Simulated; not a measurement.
# C2H4NSi at 6 levels of theory: results, times and hardware

C2H4NSi has 8 atoms, and is taken here with a charge of +1 and with spin multiplicity 1. A run at the CCSD(T)/def2-TZVPP level (191 basis functions) needed 59 s, on 2 threads of an Intel Xeon Platinum 8259CL (Cascade Lake).

Neighbour distances include: Si–C 1.73 Å, C–N 1.15 Å, C–C 1.36 Å, Si–H 1.47 Å. Single points, computed with an electronic-structure code. Settings: def2-TZVPP (191 functions). Hardware for each run: 2 threads of an Intel Xeon Platinum 8259CL (Cascade Lake).

| Method | Energy (hartree) | Correlation energy (hartree) | HOMO–LUMO gap (eV) | Wall time | Notes |
| --- | --- | --- | --- | --- | --- |
| PBE-D4 | −422.27902 | – | – | 3.2 s |  |
| r²SCAN-D4 | −422.48458 | – | – | 6.5 s |  |
| B3LYP-D4 | −422.62268 | – | – | 5.5 s |  |
| PBE0-D4 | −422.30859 | – | 5.24 | 5.0 s |  |
| ωB97M-V | −422.51406 | – | – | 13 s |  |
| CCSD(T) | −421.85946 | −0.65680 | – | 59 s | 8 frozen orbitals |

With matching settings and hardware, r²SCAN-D4 took about 2.1 times as long as PBE-D4, ωB97M-V about 4.1 times and CCSD(T) about 19 times.

The CCSD(T) run was launched with `dft run in.yaml --threads 2 --pin off --events-out ev --progress --plain --max-ram 4352MiB`.

Times are wall-clock times, each measured once on a shared host, where other jobs can slow it. The program was a development build of December 2026, and later builds may differ in speed. Unless noted, its times include a search for a lower state from other starts. Results belong to these settings; their convergence is not shown here.
